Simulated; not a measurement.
# C5H3FO3: results and run times by method

C5H3FO3 (SMILES O=COc1ccc(F)o1) has 12 atoms, and is taken here as neutral and with spin multiplicity 1. A run at the r²SCAN-D4/def2-SVP level (141 basis functions) finished in 1.6 s, on 4 threads of an Arm Neoverse V2. Every run below took under ten seconds.

Neighbour distances: C–F 1.32 Å, C–O 1.19 to 1.36 Å, C–C 1.35 to 1.42 Å, C–H 1.07 to 1.10 Å. Single points, run with an electronic-structure code. Each one ran with 4 threads of an Arm Neoverse V2.

| Method | Basis | Energy (hartree) | Wall time | Notes |
| --- | --- | --- | --- | --- |
| r²SCAN-D4 | def2-SVP (141 functions) | −517.16509 | 1.6 s | no search from other starts |
| HF | STO-3G (48 functions) | −508.28605 | 0.20 s |  |

No cost ratio is given, since the runs differ in settings.

The r²SCAN-D4/def2-SVP run was launched with `dft run input.yaml --threads 4 --pin off --max-ram 7830MiB --events-out events.jsonl --progress --plain --runs-dir runs`.

Each time is the wall time of a single run on a shared host, where other jobs can slow it. The times of the program are those of a development build of December 2026. Unless noted, its times include a search for a lower state from other starts. Results belong to these settings; their convergence is not shown here.
